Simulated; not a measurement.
# What r²SCAN and HSE06 cost for LiZr32O64

The system is a supercell of composition LiZr32O64. A run at the HSE06 level (97 atoms, 1×1×1 shifted k mesh) took 68 s, on one NVIDIA GB200 GPU and 8 threads of an Arm Neoverse V2. Every run below took under five minutes.

Cell: 97 atoms, edges of 10.256, 10.423 and 10.590 Å, angles of 90°, 99.6° and 90°, 11.51 Å³ per atom. Single points with forces, populations and analysis of states, run with an electronic-structure code. Settings: a 1×1×1 shifted k mesh; spin-polarised; symmetry off. Hardware for each run: one NVIDIA GB200 GPU and 8 threads of an Arm Neoverse V2.
- r²SCAN (plane waves to 500 eV with PAW): 8.2 s; gap 0.08 eV, largest force 0.114 eV/Å, net moment 0.97 μB
- HSE06 (plane waves to 420 eV with PAW): 68 s; gap 0.32 eV, largest force 0.239 eV/Å, net moment 1.00 μB

No cost ratio is given, since the runs differ in settings. At one k point in this cell, the results of HSE06 may be off.

The HSE06 run was launched with `dft run in.yaml --threads 8 --pin off --max-ram 118750MiB --runs-dir r --events-out ev --progress --plain --backend cuda --devices 0, --max-vram 170GiB`.

Times are wall-clock times, each measured once on a shared host, where other jobs can slow it. Other jobs may have used the GPU too. The program was a development build of December 2026, and later builds may differ in speed. With spin, its times can include a search for a lower state. Gaps lie between the cell's highest filled and lowest empty level on the k mesh. The results hold for the settings shown, and need not be converged.
